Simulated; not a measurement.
# How long does CCSD(T) take for TiHSCl2?

TiHSCl2 has 5 atoms, and is taken here as neutral and with spin multiplicity 2. A run at the CCSD(T)/def2-QZVPP level (333 basis functions) finished in 67 s, on one NVIDIA H100 GPU and 2 threads of an AMD EPYC 7R13 (Zen 3). Every run below took under five minutes.

Neighbour distances: Ti–Cl 2.19 Å, Ti–S 2.28 Å, S–H 1.36 Å. Single points, run with an electronic-structure code. Settings: unrestricted.

| Method | Basis | Energy (hartree) | Correlation energy (hartree) | Wall time | Hardware | Notes |
| --- | --- | --- | --- | --- | --- | --- |
| PBE | def2-TZVP (162 functions) | −2168.11041 | – | 8.5 s | 2 threads, AMD EPYC 7R13 (Zen 3) |  |
| r²SCAN | def2-TZVP (162 functions) | −2168.76386 | – | 18 s | 2 threads, AMD EPYC 7R13 (Zen 3) |  |
| B3LYP | def2-TZVP (162 functions) | −2168.93793 | – | 15 s | 2 threads, AMD EPYC 7R13 (Zen 3) |  |
| PBE0 | def2-TZVP (162 functions) | −2168.22869 | – | 19 s | 2 threads, AMD EPYC 7R13 (Zen 3) |  |
| ωB97M-V | def2-TZVP (162 functions) | −2168.74203 | – | 59 s | 2 threads, AMD EPYC 7R13 (Zen 3) |  |
| B2PLYP | def2-TZVP (162 functions) | −2168.23118 | – | 19 s | 2 threads, AMD EPYC 7R13 (Zen 3) | 24 frozen orbitals |
| CCSD(T) | def2-TZVPP (204 functions) | −2166.51444 | −0.74104 | 52 s | 1 × NVIDIA H100 + 2 threads, AMD EPYC 7R13 (Zen 3) | 24 frozen orbitals |
| CCSD(T) | def2-QZVPP (333 functions) | −2166.62707 | −0.80117 | 67 s | 1 × NVIDIA H100 + 2 threads, AMD EPYC 7R13 (Zen 3) | 24 frozen orbitals |

No ratio to PBE/def2-TZVP is drawn for the higher levels, because of different hardware or settings or searches for a lower state.

Neighbour distances at the start: Ti–Cl 2.29 to 2.34 Å, Ti–S 2.36 Å, S–H 1.47 Å. Geometry optimisation, run with an electronic-structure code. Settings: def2-SVP (90 functions); unrestricted. PBE0 took 88 s on one NVIDIA H100 GPU and 2 threads of an AMD EPYC 7R13 (Zen 3). Result: energy −2167.66087 hartree, dipole 0.94 D.

The CCSD(T)/def2-QZVPP run was launched with `dft run in.yaml --threads 2 --pin off --events-out ev --progress --plain --max-ram 34560MiB --backend cuda --devices 0, --max-vram 37GiB`.

Times are wall-clock times, each measured once on a host shared with other jobs, which makes it rough. Other jobs may have used the GPU too. The times of the program are those of a development build of December 2026. Unless noted, its times include a search for a lower state from other starts. Results belong to these settings; their convergence is not shown here.
